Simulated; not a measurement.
# C4H7BrOS at 3 levels of theory: results, times and hardware

C4H7BrOS (SMILES C=C(Br)S(=O)CC) has 14 atoms, and is taken here as neutral and with spin multiplicity 1. A run at the CCSD(T)/def2-SVP level (155 basis functions) finished in 57 s, on 4 threads of an Arm Neoverse V1.

Neighbour distances include: C–Br 1.90 Å, S–O 1.51 Å, C–S 1.84 to 1.86 Å, C–C 1.33 to 1.52 Å. Single points, run with an electronic-structure code. Each run used 4 threads of an Arm Neoverse V1.
- MP2 (def2-TZVPP, 343 functions; 19 frozen orbitals): 16 s; energy −3201.75847 hartree, correlation energy −1.37392 hartree
- CCSD(T) (def2-SVP, 155 functions; 19 frozen orbitals): 57 s; energy −3200.84075 hartree, correlation energy −1.20418 hartree

No cost ratio is given, since the runs differ in settings.

Another geometry was used too. Neighbour distances include: C–Br 1.89 Å, S–O 1.46 Å, C–S 1.83 to 1.86 Å, C–C 1.32 to 1.51 Å. Single point, run with an electronic-structure code. Settings: def2-SVP (155 functions); no search from other starts. r²SCAN-D4 took 2.5 s on 4 threads of an Arm Neoverse V1. Result: energy −3203.35817 hartree.

The CCSD(T)/def2-SVP run was launched with `dft run input.yaml --threads 4 --pin off --max-ram 7830MiB --events-out events.jsonl --progress --plain --runs-dir runs`.

Times are wall-clock times, each measured once on a host shared with other jobs, which makes it rough. The program was a development build of December 2026, and later builds may differ in speed. Unless noted, its times include a search for a lower state from other starts. The results hold for the settings shown, and need not be converged.
